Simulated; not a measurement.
# How long does CCSD(T) take for BN2H5S?

BN2H5S has 9 atoms, and is taken here as neutral and with spin multiplicity 1. A run at the CCSD(T)/6-31G* level (74 basis functions) finished in 6.9 s, on 1 thread of an Intel Xeon at 2.5 GHz (Skylake/Cascade Lake). Every run below took under a minute.

Neighbour distances include: B–S 1.67 Å, N–N 1.44 Å, B–N 1.69 Å, N–H 1.02 to 1.03 Å. Single points, run with an electronic-structure code. Settings: 6-31G* (74 functions). Each run used 1 thread of an Intel Xeon at 2.5 GHz (Skylake/Cascade Lake).

| Method | Energy (hartree) | Correlation energy (hartree) | Wall time | Notes |
| --- | --- | --- | --- | --- |
| PBE | −535.17107 | – | 2.6 s |  |
| SVWN5 | −532.95814 | – | 1.6 s |  |
| B97M-V | −535.40734 | – | 11 s |  |
| HF | −533.98039 | – | 1.7 s |  |
| B3LYP | −535.53972 | – | 3.9 s |  |
| CAM-B3LYP-D4 | −535.46117 | – | 4.5 s |  |
| ωB97M-V | −535.43469 | – | 12 s |  |
| B2PLYP | −535.22013 | – | 5.7 s | 8 frozen orbitals |
| MP2 | −534.51672 | −0.53633 | 1.8 s | 8 frozen orbitals |
| RPA@PBE | −534.80969 | −0.86077 | 3.9 s | 8 frozen orbitals |
| CCSD(T) | −534.57506 | −0.59467 | 6.9 s | 8 frozen orbitals |

With matching settings and hardware, B2PLYP took about 2.2 times as long as PBE, MP2 about 0.71 times and RPA@PBE about 1.5 times. A ratio under one can come from fewer iterations or a quieter host. No ratio to PBE is drawn for CCSD(T), since the runs differ in settings. MP2 gives 90 % of the correlation energy of CCSD(T).

The CCSD(T) run was launched with `dft run job.yaml --threads 1 --pin off --max-ram 2610MiB --events-out events.jsonl --progress --plain --runs-dir runs`.

Times are wall-clock times, each measured once on a host shared with other jobs, which makes it rough. The program was a development build of December 2026, and later builds may differ in speed. Unless noted, its times include a search for a lower state from other starts. The results hold for the settings shown, and need not be converged.
